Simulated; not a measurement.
# What PBE and CCSD(T) cost for MgH2OF

MgH2OF has 5 atoms, and is taken here with a charge of +1 and with spin multiplicity 1. A run at the CCSD(T)/def2-TZVPP level (122 basis functions) took 12 s, on 2 threads of an Arm Neoverse V2. Every run below took under a minute.

Neighbour distances: Mg–F 1.95 Å, Mg–O 1.71 Å, F–H 0.94 Å, O–H 0.95 Å. Single points, run with an electronic-structure code. Settings: def2-TZVPP (122 functions). Each one ran with 2 threads of an Arm Neoverse V2.

| Method | Energy (hartree) | Correlation energy (hartree) | HOMO–LUMO gap (eV) | Wall time | Notes |
| --- | --- | --- | --- | --- | --- |
| PBE-D4 | −375.91583 | – | – | 0.80 s |  |
| r²SCAN-D4 | −376.11490 | – | – | 1.7 s |  |
| B3LYP-D4 | −376.24198 | – | – | 1.1 s |  |
| PBE0-D4 | −375.93540 | – | 5.22 | 0.95 s |  |
| ωB97M-V | −376.15835 | – | – | 3.7 s |  |
| CCSD(T) | −375.69020 | −0.71930 | – | 12 s | 3 frozen orbitals |

With matching settings and hardware, ωB97M-V took about 2.2 times as long as r²SCAN-D4, and CCSD(T) about 7.1 times. No ratio to r²SCAN-D4 is drawn for PBE0-D4, because of a very short run.

The CCSD(T) run was launched with `dft run in.yaml --threads 2 --pin off --events-out ev --progress --plain --max-ram 4352MiB`.

Times are wall-clock times, each measured once on a shared host, where other jobs can slow it. The program was a development build of December 2026, and later builds may differ in speed. Unless noted, its times include a search for a lower state from other starts. The results hold for the settings shown, and need not be converged.
